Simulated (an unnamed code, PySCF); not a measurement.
# The cost of calculations on CH4Al

CH4Al has 6 atoms, and is taken here with a charge of −1 and with spin multiplicity 1. A run at the CCSD(T)/def2-TZVPPD level (153 basis functions) took 21 s in the unnamed code, on 2 threads of an Intel Xeon at 2.5 GHz.

Neighbour distances: Al–C 1.84 Å, Al–H 1.63 Å, C–H 1.09 Å. Single points, computed with the unnamed code. Settings: def2-TZVPPD (153 functions). Each run used 2 threads of an Intel Xeon at 2.5 GHz.

| Method | Energy (hartree) | Correlation energy (hartree) | HOMO–LUMO gap (eV) | Wall time | Notes |
| --- | --- | --- | --- | --- | --- |
| PBE-D4 | −282.73951 | – | – | 2.8 s |  |
| r²SCAN-D4 | −282.88072 | – | – | 4.7 s |  |
| B3LYP-D4 | −282.97491 | – | – | 4.1 s |  |
| PBE0-D4 | −282.76675 | – | 3.65 | 3.5 s |  |
| ωB97M-V | −282.88436 | – | – | 10 s |  |
| CCSD(T) | −282.40776 | −0.32801 | – | 21 s | 6 frozen orbitals |

With matching settings and hardware, r²SCAN-D4 took about 1.7 times as long as PBE-D4, ωB97M-V about 3.6 times and CCSD(T) about 7.3 times. The highest filled level lies above zero in at least one run, where the extra charge is then held only by the finite basis.

Another geometry was used too. Neighbour distances: Al–C 1.85 Å, Al–H 1.63 Å, C–H 1.10 Å. Single points, computed with PySCF 2.14.0 (with in-house routines). Settings: ma-def2-TZVP (100 functions). Hardware for each run: 1 thread of an AMD EPYC 7B13 (Zen 3).

| Method | Energy (hartree) | Correlation energy (hartree) | HOMO–LUMO gap (eV) | Notes |
| --- | --- | --- | --- | --- |
| HF | −282.07961 | – | 5.58 | density fitting |
| B3LYP-D3(BJ) | −282.97361 | – | 2.76 | density fitting; also fields on a grid |
| MP2 | −282.35206 | −0.27243 | – | 6 frozen orbitals |
| CCSD(T) | −282.39415 | −0.31453 | – | 6 frozen orbitals |

No ratio to HF is drawn for B3LYP-D3(BJ), MP2 or CCSD(T), since the runs differ in settings. The highest filled level lies above zero in at least one run, where the extra charge is then held only by the finite basis. MP2 gives 87 % of the correlation energy of CCSD(T).

The CCSD(T)/def2-TZVPPD run was launched with `dft run in.yaml --threads 2 --pin off --events-out ev --progress --plain --max-ram 4352MiB`.

Times are wall-clock times, each measured once on a shared host, where other jobs can slow it. The times of the unnamed code are those of a development build of December 2026. Unless noted, its times include a search for a lower state from other starts. Results belong to these settings; their convergence is not shown here.
